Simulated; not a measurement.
# BC63H at 4 levels of theory: results, times and hardware

The system is a supercell of composition BC63H. A run at the HSE06 level (65 atoms, 1×1×1 shifted k mesh) finished in 39 s, on 7 threads of an Arm Neoverse V2. Every run below took under a minute.

Cell: 65 atoms, edges of 7.108 Å, angles of 90°, 5.52 Å³ per atom. Single points with forces and populations, run with an electronic-structure code. Settings: no spin polarisation.
- PBE (plane waves to 420 eV with PAW; 1×1×1 shifted mesh; symmetry off; also analysis of states): 2.5 s on one NVIDIA H100 GPU and 2 threads of an AMD EPYC 7R13 (Zen 3); gap 5.24 eV, largest force 0.231 eV/Å
- PBEsol (plane waves to 420 eV with PAW; 3×3×3 mesh; also stress): 6.8 s on one NVIDIA H100 GPU and 2 threads of an AMD EPYC 7R13 (Zen 3); gap 3.58 eV, largest force 0.230 eV/Å
- r²SCAN (plane waves to 500 eV with PAW; 1×1×1 shifted mesh; symmetry off; also analysis of states): 3.7 s on one NVIDIA H100 GPU and 2 threads of an AMD EPYC 7R13 (Zen 3); gap 5.55 eV, largest force 0.544 eV/Å
- HSE06 (plane waves to 420 eV with PAW; 1×1×1 shifted mesh; symmetry off; also analysis of states): 39 s on 7 threads of an Arm Neoverse V2; largest force 0.448 eV/Å

No ratio to PBE is drawn for r²SCAN or HSE06, since the runs differ in hardware or settings. At one k point in this cell, the results of HSE06 may be off.

The HSE06 run was launched with `dft run in.yaml --threads 7 --pin off --max-ram 13300MiB --runs-dir r --events-out ev --progress --plain`.

Each time is the wall time of a single run on a shared host, where other jobs can slow it. Other jobs may have used the GPU too. The times of the program are those of a development build of December 2026. Gaps lie between the cell's highest filled and lowest empty level on the k mesh. The 1×1×1 mesh is coarse, and a denser one would cost more. Results belong to these settings; their convergence is not shown here.
